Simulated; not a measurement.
# Timings for CH6InSi: r²SCAN, CCSD(T) and more

CH6InSi (SMILES C[SiH2][InH]) has 9 atoms, and is taken here as neutral and with spin multiplicity 2. A run at the CCSD(T)/def2-SVP level (88 basis functions) finished in 8.1 s, on 2 threads of an Intel Xeon 6975P-C (Granite Rapids).

Neighbour distances include: In–Si 2.64 Å, Si–C 1.89 Å, In–H 1.77 Å, Si–H 1.50 Å. Single points, run with an electronic-structure code. Settings: unrestricted; core potential. Hardware for each run: 2 threads of an Intel Xeon 6975P-C (Granite Rapids).
- PBE0 (def2-TZVPD, 190 functions; also forces): 5.7 s; energy −521.15724 hartree, dipole 0.57 D
- MP2 (def2-TZVPP, 207 functions; 10 frozen orbitals): 4.8 s; energy −520.08320 hartree, correlation energy −0.57669 hartree
- CCSD(T) (def2-SVP, 88 functions; 10 frozen orbitals): 8.1 s; energy −519.73646 hartree, correlation energy −0.38212 hartree

No ratio to PBE0/def2-TZVPD is drawn for MP2/def2-TZVPP or CCSD(T)/def2-SVP, since the runs differ in settings.

Another geometry was used too. Neighbour distances include: In–Si 3.00 Å, Si–C 1.91 Å, In–H 2.07 Å, Si–H 1.48 Å. Single point, run with an electronic-structure code. Settings: def2-SVP (88 functions); unrestricted; no search from other starts; core potential. r²SCAN-D4 took 1.8 s on 2 threads of an Intel Xeon 6975P-C (Granite Rapids). Result: energy −521.17291 hartree.

The CCSD(T)/def2-SVP run was launched with `dft run input.yaml --threads 2 --pin off --max-ram 4350MiB --events-out events.jsonl --progress --plain --runs-dir runs`.

Times are wall-clock times, each measured once on a host shared with other jobs, which makes it rough. The times of the program are those of a development build of December 2026. Unless noted, its times include a search for a lower state from other starts. The results hold for the settings shown, and need not be converged.
